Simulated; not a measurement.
# How long does r²SCAN take for Mg3SI4?

The system is a crystal of composition Mg3SI4. A run at the r²SCAN level (8 atoms, 6×6×6 k mesh) needed 29 s, on 1 thread of an Intel Xeon 6975P-C (Granite Rapids).

Cell: 8 atoms, space group R-3m, edges of 19.034 Å, angles of 12.2°, 33.60 Å³ per atom. Single points with forces and stress, run with an electronic-structure code. Settings: a 6×6×6 k mesh; no spin polarisation. Hardware for each run: 1 thread of an Intel Xeon 6975P-C (Granite Rapids).

| Method | Basis | Gap (eV) | Pressure (GPa) | Largest force (eV/Å) | Wall time | Notes |
| --- | --- | --- | --- | --- | --- | --- |
| PBE | PAW, 420 eV | 2.60 | 0.0 | 0.001 | 2.1 min | also bands on a path, DOS, Bader charges, populations and fields on a grid |
| r²SCAN | PAW, 500 eV | 3.18 | −0.5 | 0.062 | 29 s |  |

No ratio is drawn from the two times, since the runs differ in settings.

The r²SCAN run was launched with `dft run input.yaml --threads 1 --pin off --max-ram 2560MiB --backend cpu --events-out ev --progress --plain --runs-dir out`.

Each time is the wall time of a single run on a host shared with other jobs, which makes it rough. The program was a development build of December 2026, and later builds may differ in speed. Gaps are read on the k mesh, which can miss the band edges. Results belong to these settings; their convergence is not shown here.
